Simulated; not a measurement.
# C5H21N3Si3 at 2 levels of theory: results, times and hardware

C5H21N3Si3 (SMILES C[SiH2]N(C)[SiH2]N(C)[SiH2]N(C)C) has 32 atoms, and is taken here as neutral and with spin multiplicity 3, which need not be its ground state. A run at the PBE0-D4/def2-SVP level (271 basis functions) needed 34 s, on 4 threads of an Arm Neoverse V1. Every run below took under a minute.

Neighbour distances include: Si–N 1.75 to 1.76 Å, Si–C 1.89 Å, C–N 1.45 to 1.47 Å, Si–H 1.50 to 1.51 Å. Single points, run with an electronic-structure code. Settings: def2-SVP (271 functions); unrestricted; no search from other starts. Hardware for each run: 4 threads of an Arm Neoverse V1.

| Method | Energy (hartree) | Wall time | Notes |
| --- | --- | --- | --- |
| PBE-D4 | −1234.34446 | 18 s | started from an earlier run |
| PBE0-D4 | −1234.46509 | 34 s |  |

No ratio is drawn from the two times, since the runs differ in settings.

The PBE0-D4 run was launched with `dft run in.yaml --threads 4 --pin off --events-out ev --progress --plain --max-ram 6963MiB`.

Each time is the wall time of a single run on a shared host, where other jobs can slow it. The times of the program are those of a development build of December 2026. Results belong to these settings; their convergence is not shown here.
